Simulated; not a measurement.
What PBE and RPA@PBE cost for As4Te5

As4Te5 has 9 atoms, and is taken here as neutral and with spin multiplicity 1. A run at the RPA@PBE/def2-SVP level (258 basis functions) finished in 34 s, on 4 threads of an Arm Neoverse V2, building on an earlier run. Every run below took under a minute.

Neighbour distances: As–Te 2.62 to 2.66 Å, As–As 2.45 Å. Single points, computed with an electronic-structure code. Settings: no search from other starts. Each one ran with 4 threads of an Arm Neoverse V2.

Method     Basis                     Energy (hartree)  Correlation energy (hartree)  HOMO–LUMO gap (eV)  Dipole (D)  Wall time  Notes
PBE-D4     def2-SVP (258 functions)  −10281.46484      –                             1.34                –           8.5 s      core potential; started from an earlier run
r²SCAN-D4  def2-SVP (258 functions)  −10283.29100      –                             1.57                –           23 s       core potential; started from an earlier run
HF         STO-3G (207 functions)    −41573.15311      –                             9.18                –           20 s
PBE0-D4    def2-SVP (258 functions)  −10281.77450      –                             2.83                0.69        37 s       core potential; started from an earlier run; also forces
MP2        def2-SVP (258 functions)  −10272.37967      −1.54035                      –                   –           34 s       56 frozen orbitals; core potential; started from an earlier run
RPA@PBE    def2-SVP (258 functions)  −10272.92350      −2.22920                      –                   –           34 s       56 frozen orbitals; core potential; started from an earlier run

No ratio to PBE-D4/def2-SVP is drawn for the higher levels, because of different settings or a start from an earlier run.

The RPA@PBE/def2-SVP run was launched with:
    dft run in.yaml --threads 4 --pin off --events-out ev --progress --plain --max-ram 6963MiB

Each time is the wall time of a single run on a host shared with other jobs, which makes it rough. The program was a development build of December 2026, and later builds may differ in speed. The results hold for the settings shown, and need not be converged.
